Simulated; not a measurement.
# What HF and r²SCAN cost for B2GeH4Cl2

B2GeH4Cl2 has 9 atoms, and is taken here as neutral and with spin multiplicity 1. A run at the r²SCAN-D4/def2-SVP level (116 basis functions) took 2.1 s, on 2 threads of an Intel Xeon Platinum 8488C (Sapphire Rapids). Every run below took under ten seconds.

Neighbour distances include: Ge–Cl 2.16 to 2.54 Å, B–Ge 2.38 Å, B–Cl 1.73 Å, B–B 1.65 Å. Single points, run with an electronic-structure code. Each run used 2 threads of an Intel Xeon Platinum 8488C (Sapphire Rapids).

| Method | Basis | Energy (hartree) | HOMO–LUMO gap (eV) | Wall time | Notes |
| --- | --- | --- | --- | --- | --- |
| r²SCAN-D4 | def2-SVP (116 functions) | −3048.83586 | 3.73 | 2.1 s | no search from other starts |
| HF | STO-3G (50 functions) | −3012.01088 | – | 0.42 s |  |

No cost ratio is given, since the runs differ in settings.

The r²SCAN-D4/def2-SVP run was launched with `dft run input.yaml --threads 2 --pin off --max-ram 4350MiB --events-out events.jsonl --progress --plain --runs-dir runs`.

Each time is the wall time of a single run on a shared host, where other jobs can slow it. The times of the program are those of a development build of December 2026. Unless noted, its times include a search for a lower state from other starts. Results belong to these settings; their convergence is not shown here.
